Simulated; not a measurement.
# Timings for AlB2AsH6O: LDA, CCSD(T) and more

AlB2AsH6O (SMILES B[AsH][B](O)[AlH2]) has 11 atoms, and is taken here as neutral and with spin multiplicity 1. A run at the CCSD(T)/def2-TZVPP level (267 basis functions) needed 4.5 min, on 4 threads of an Arm Neoverse V1. Every run below took under five minutes.

Neighbour distances include: B–As 1.92 to 2.03 Å, Al–B 2.14 Å, B–O 1.35 Å, As–H 1.51 Å. Single points, computed with an electronic-structure code. Hardware for each run: 4 threads of an Arm Neoverse V1.

| Method | Basis | Energy (hartree) | Correlation energy (hartree) | HOMO–LUMO gap (eV) | Dipole (D) | Wall time | Notes |
| --- | --- | --- | --- | --- | --- | --- | --- |
| LDA | def2-TZVPP (267 functions) | −2601.41034 | – | 2.70 | – | 1.6 s |  |
| revPBE-D4 | def2-TZVPP (267 functions) | −2606.64842 | – | 2.84 | – | 2.9 s |  |
| B97M-V | def2-TZVPP (267 functions) | −2606.42838 | – | 3.21 | – | 11 s |  |
| r²SCAN-D4 | def2-TZVPP (267 functions) | −2606.78660 | – | 3.21 | 1.90 | 6.5 s | also forces |
| BHLYP-D4 | def2-TZVPP (267 functions) | −2606.82500 | – | 6.55 | – | 4.5 s |  |
| HSE06-D4 | def2-TZVPP (267 functions) | −2606.34651 | – | 3.90 | – | 4.7 s |  |
| PBE0-D4 | def2-TZVPP (267 functions) | −2606.35873 | – | 4.67 | – | 4.0 s |  |
| PBE-QIDH | def2-TZVPP (267 functions) | −2605.91959 | – | – | – | 8.5 s | 17 frozen orbitals |
| MP2 | def2-QZVPP (510 functions) | −2605.07463 | −1.12094 | – | – | 33 s | 17 frozen orbitals |
| RPA@PBE | def2-TZVPP (267 functions) | −2605.16683 | −1.34496 | – | – | 7.0 s | 17 frozen orbitals |
| CCSD(T) | def2-TZVPP (267 functions) | −2604.77323 | −0.87742 | – | – | 4.5 min | 17 frozen orbitals |

On like hardware and at like settings, PBE-QIDH/def2-TZVPP took about 5.2 times as long as LDA/def2-TZVPP, RPA@PBE/def2-TZVPP about 4.2 times and CCSD(T)/def2-TZVPP about 160 times. No ratio to LDA/def2-TZVPP is drawn for r²SCAN-D4/def2-TZVPP or MP2/def2-QZVPP, since the runs differ in settings.

The CCSD(T)/def2-TZVPP run was launched with `dft run in.yaml --threads 4 --pin off --events-out ev --progress --plain --max-ram 10444MiB`.

Times are wall-clock times, each measured once on a shared host, where other jobs can slow it. The program was a development build of December 2026, and later builds may differ in speed. Unless noted, its times include a search for a lower state from other starts. The results hold for the settings shown, and need not be converged.
